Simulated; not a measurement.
# C4H5BO2 at 3 levels of theory: results, times and hardware

C4H5BO2 (SMILES OB1C=CC(O)=C1) has 12 atoms, and is taken here as neutral and with spin multiplicity 1. A run at the CCSD(T)/def2-SVP level (123 basis functions) needed 9.3 s, on 2 threads of an Intel Xeon 6975P-C (Granite Rapids).

Neighbour distances include: C–O 1.34 Å, B–O 1.35 Å, C–C 1.34 to 1.51 Å, B–C 1.55 to 1.60 Å. Single points, computed with an electronic-structure code. Each run used 2 threads of an Intel Xeon 6975P-C (Granite Rapids).

| Method | Basis | Energy (hartree) | Correlation energy (hartree) | Wall time | Notes |
| --- | --- | --- | --- | --- | --- |
| MP2 | def2-TZVPP (287 functions) | −330.13299 | −1.18754 | 6.3 s | 7 frozen orbitals |
| CCSD(T) | def2-SVP (123 functions) | −329.60039 | −1.03720 | 9.3 s | 7 frozen orbitals |

No ratio is drawn from the two times, since the runs differ in settings.

Another geometry was used too. Neighbour distances include: C–O 1.35 Å, B–O 1.33 Å, C–C 1.33 to 1.48 Å, B–C 1.56 to 1.60 Å. Single point, run with an electronic-structure code. Settings: def2-SVP (123 functions); no search from other starts. r²SCAN-D4 took 1.2 s on 2 threads of an Intel Xeon 6975P-C (Granite Rapids). Result: energy −330.31716 hartree, HOMO–LUMO gap 2.49 eV.

The CCSD(T)/def2-SVP run was launched with `dft run input.yaml --threads 2 --pin off --max-ram 5220MiB --events-out events.jsonl --progress --plain --runs-dir runs`.

Times are wall-clock times, each measured once on a host shared with other jobs, which makes it rough. The times of the program are those of a development build of December 2026. Unless noted, its times include a search for a lower state from other starts. The results hold for the settings shown, and need not be converged.
